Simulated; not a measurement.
# Timings for Si2N2H7: HF and r²SCAN

Si2N2H7 (SMILES N[Si][NH2+][SiH3]) has 11 atoms, and is taken here with a charge of +1 and with spin multiplicity 1. A run at the r²SCAN-D4/def2-SVP level (99 basis functions) took 1.6 s, on 2 threads of an Intel Xeon Platinum 8259CL (Cascade Lake).

Neighbour distances: Si–N 1.69 to 1.93 Å, Si–H 1.45 to 1.46 Å, N–H 1.01 to 1.02 Å. Single points, run with an electronic-structure code. Each one ran with 2 threads of an Intel Xeon Platinum 8259CL (Cascade Lake).
- r²SCAN-D4 (def2-SVP, 99 functions; no search from other starts): 1.6 s; energy −692.09762 hartree, HOMO–LUMO gap 4.16 eV
- HF (STO-3G, 35 functions): 0.20 s; energy −682.68407 hartree

No ratio is drawn from the two times, since the runs differ in settings.

The r²SCAN-D4/def2-SVP run was launched with `dft run input.yaml --threads 2 --pin off --max-ram 4350MiB --events-out events.jsonl --progress --plain --runs-dir runs`.

Each time is the wall time of a single run on a host shared with other jobs, which makes it rough. The program was a development build of December 2026, and later builds may differ in speed. Unless noted, its times include a search for a lower state from other starts. The results hold for the settings shown, and need not be converged.
